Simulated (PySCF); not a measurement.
The cost of calculations on C4H6N

C4H6N (SMILES CC=CC#[NH+]) has 11 atoms, and is taken here with a charge of +1 and with spin multiplicity 1. A run at the PBE0-D3(BJ)/def2-TZVP level (191 basis functions) needed 5.2 s in PySCF, on 1 thread of an Arm Neoverse V2.

Neighbour distances: C–N 1.15 Å, C–C 1.36 to 1.47 Å, N–H 1.01 Å, C–H 1.10 Å. Single points, computed with PySCF 2.14.0 (with in-house routines). Settings: def2-TZVP (191 functions); density fitting. Hardware for each run: 1 thread of an Arm Neoverse V2.

Method       Energy (hartree)  HOMO–LUMO gap (eV)  Wall time
BP86-D3(BJ)  −210.56360        4.17                12 s
PBE0-D3(BJ)  −210.30197        6.20                5.2 s

No ratio is drawn from the two times, because of possibly different loads on the hosts.

Times are wall-clock times, each measured once on a host shared with other jobs, which makes it rough. The results hold for the settings shown, and need not be converged.
